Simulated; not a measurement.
# How long does CCSD(T) take for CFGeO2?

CFGeO2 has 5 atoms, and is taken here as neutral and with spin multiplicity 2. A run at the CCSD(T)/def2-SVP level (88 basis functions) needed 35 s, on 1 thread of an Intel Xeon Platinum 8488C (Sapphire Rapids). Every run below took under a minute.

Neighbour distances: Ge–F 1.77 Å, Ge–O 2.16 Å, Ge–C 2.44 Å, C–O 1.24 Å. Single points, computed with an electronic-structure code. Settings: unrestricted. Each run used 1 thread of an Intel Xeon Platinum 8488C (Sapphire Rapids).

| Method | Basis | Energy (hartree) | Correlation energy (hartree) | Dipole (D) | Wall time | Notes |
| --- | --- | --- | --- | --- | --- | --- |
| PBE0 | def2-TZVPD (211 functions) | −2364.98439 | – | 2.61 | 20 s | also forces |
| MP2 | def2-TZVPP (172 functions) | −2363.61200 | −1.06599 | – | 9.3 s | 13 frozen orbitals |
| CCSD(T) | def2-SVP (88 functions) | −2362.81011 | −0.89249 | – | 35 s | 13 frozen orbitals |

No ratio to PBE0/def2-TZVPD is drawn for MP2/def2-TZVPP or CCSD(T)/def2-SVP, since the runs differ in settings.

The CCSD(T)/def2-SVP run was launched with `dft run input.yaml --threads 1 --pin off --max-ram 2610MiB --events-out events.jsonl --progress --plain --runs-dir runs`.

Each time is the wall time of a single run on a host shared with other jobs, which makes it rough. The times of the program are those of a development build of December 2026. Unless noted, its times include a search for a lower state from other starts. Results belong to these settings; their convergence is not shown here.
